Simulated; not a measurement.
What PBE and CCSD(T) cost for C4H10S

C4H10S (SMILES CCC(C)S) has 15 atoms, and is taken here as neutral and with spin multiplicity 1. A run at the CCSD(T)/def2-TZVPP level (306 basis functions) took 23 s, on one NVIDIA H100 GPU and 2 threads of an AMD EPYC 7R13 (Zen 3). Every run below took under a minute.

Neighbour distances: C–S 1.82 Å, C–C 1.52 to 1.53 Å, S–H 1.34 Å, C–H 1.09 to 1.10 Å. Single points, computed with an electronic-structure code. Each run used one NVIDIA H100 GPU and 2 threads of an AMD EPYC 7R13 (Zen 3).

Method     Basis                       Energy (hartree)  Correlation energy (hartree)  HOMO–LUMO gap (eV)  Dipole (D)  Wall time  Notes
PBE-D4     def2-TZVPP (306 functions)  −556.32138        –                             5.21                1.65        11 s       also forces
r²SCAN-D4  def2-TZVPP (306 functions)  −556.58600        –                             5.82                1.74        15 s       also forces
PBE0-D4    def2-TZVPP (306 functions)  −556.38590        –                             7.38                –           12 s
ωB97M-V    def2-TZVPP (306 functions)  −556.59218        –                             11.29               1.63        14 s       also forces
ωB97X-V    def2-TZVPP (306 functions)  −556.61111        –                             11.79               –           9.5 s
B2PLYP     def2-TZVPP (306 functions)  −556.42784        –                             –                   –           10 s       9 frozen orbitals
MP2        def2-QZVPP (598 functions)  −555.86672        −0.95106                      –                   –           9.5 s      9 frozen orbitals
CCSD(T)    def2-TZVPP (306 functions)  −555.88936        −0.99257                      –                   –           23 s       9 frozen orbitals

No ratio to PBE-D4/def2-TZVPP is drawn for the higher levels, because of different settings or a GPU on a shared host.

Another geometry was used too. Neighbour distances: C–S 1.83 Å, C–C 1.52 Å, S–H 1.34 Å, C–H 1.09 to 1.10 Å. Single points, computed with an electronic-structure code. Settings: def2-TZVPP (306 functions). Each run used 4 threads of an Intel Xeon.

Method   Energy (hartree)  Correlation energy (hartree)  HOMO–LUMO gap (eV)  Wall time  Notes
BLYP-D4  −556.63183        –                             5.09                2.9 s
RPA@PBE  −556.35967        −1.51233                      –                   7.0 s      9 frozen orbitals

With matching settings and hardware, RPA@PBE took about 2.4 times as long as BLYP-D4.

The CCSD(T)/def2-TZVPP run was launched with:
    dft run in.yaml --threads 2 --pin off --events-out ev --progress --plain --max-ram 32768MiB --backend cuda --devices 0, --max-vram 18GiB

Each time is the wall time of a single run on a shared host, where other jobs can slow it. Other jobs may have used the GPU too. The times of the program are those of a development build of December 2026. Unless noted, its times include a search for a lower state from other starts. Results belong to these settings; their convergence is not shown here.
